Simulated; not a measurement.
What r²SCAN and MP2 cost for BSiH2F3

BSiH2F3 (SMILES F[SiH2]B(F)F) has 7 atoms, and is taken here as neutral and with spin multiplicity 1. A run at the MP2/def2-TZVPP level (194 basis functions) finished in 3.9 s, on 1 thread of an Intel Xeon 6975P-C (Granite Rapids). Every run below took under ten seconds.

Neighbour distances: Si–F 1.63 Å, B–Si 2.03 Å, B–F 1.32 Å, Si–H 1.49 Å. Single points, run with an electronic-structure code. Each run used 1 thread of an Intel Xeon 6975P-C (Granite Rapids).

Method   Basis                       Energy (hartree)  Correlation energy (hartree)  HOMO–LUMO gap (eV)  Dipole (D)  Wall time  Notes
PBE0     def2-TZVPD (218 functions)  −614.95333        –                             7.80                1.30        7.8 s      also forces
MP2      def2-TZVPP (194 functions)  −614.38949        −0.95565                      –                   –           3.9 s      9 frozen orbitals
CCSD(T)  def2-SVP (84 functions)     −613.68004        −0.76614                      –                   –           4.5 s      9 frozen orbitals

No ratio to PBE0/def2-TZVPD is drawn for MP2/def2-TZVPP or CCSD(T)/def2-SVP, since the runs differ in settings.

Another geometry was used too. Neighbour distances: Si–F 1.62 Å, B–Si 1.98 Å, B–F 1.32 Å, Si–H 1.46 Å. Single point, computed with an electronic-structure code. Settings: def2-SVP (84 functions); no search from other starts. r²SCAN-D4 took 1.3 s on 1 thread of an Intel Xeon 6975P-C (Granite Rapids). Result: energy −614.71361 hartree, HOMO–LUMO gap 6.17 eV.

The MP2/def2-TZVPP run was launched with:
    dft run input.yaml --threads 1 --pin off --max-ram 2610MiB --events-out events.jsonl --progress --plain --runs-dir runs

Times are wall-clock times, each measured once on a shared host, where other jobs can slow it. The times of the program are those of a development build of December 2026. Unless noted, its times include a search for a lower state from other starts. Results belong to these settings; their convergence is not shown here.
